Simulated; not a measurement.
# C6H2O2S2 at 5 levels of theory: results, times and hardware

C6H2O2S2 (SMILES C#CC#C.O=C=S.O=C=S) has 12 atoms, and is taken here as neutral and with spin multiplicity 1. A geometry optimisation at the B3LYP-D4/def2-TZVP level (334 basis functions) took 3.5 min, on 4 threads of an AMD EPYC 9R45 (Zen 5). Every run below took under five minutes.

Neighbour distances at the start: C–S 1.57 Å, C–O 1.17 Å, C–C 1.23 to 1.37 Å, C–H 1.08 Å. No bond of normal length joins C4H2, COS and COS, which come within 3.14 Å. Geometry optimisations, computed with an electronic-structure code.
- PBE-D4 (def2-SVP, 158 functions): 73 s on 4 threads of an Arm Neoverse V2; energy −1175.28473 hartree, dipole 1.24 D
- r²SCAN-D4 (def2-TZVP, 334 functions): 53 s on 4 threads of an AMD EPYC 9R45 (Zen 5); energy −1176.49635 hartree, dipole 0.93 D
- HF (6-31G*, 162 functions): 4.6 min on 4 threads of an Arm Neoverse V2; energy −1173.02221 hartree, dipole 0.37 D
- B3LYP-D4 (def2-TZVP, 334 functions): 3.5 min on 4 threads of an AMD EPYC 9R45 (Zen 5); energy −1176.80641 hartree, dipole 0.66 D
- PBE0-D4 (def2-TZVP, 334 functions): 2.7 min on 4 threads of an Arm Neoverse V1; energy −1176.03206 hartree, dipole 0.98 D

No ratio to PBE-D4/def2-SVP is drawn for r²SCAN-D4/def2-TZVP, B3LYP-D4/def2-TZVP or PBE0-D4/def2-TZVP, since the runs differ in hardware and settings.

The B3LYP-D4/def2-TZVP run was launched with `dft run input.yaml --threads 4 --pin off --max-ram 10240MiB --backend cpu --events-out ev --progress --plain --runs-dir out`.

Times are wall-clock times, each measured once on a shared host, where other jobs can slow it. The times of the program are those of a development build of December 2026. Unless noted, its times include a search for a lower state from other starts. Results belong to these settings; their convergence is not shown here.
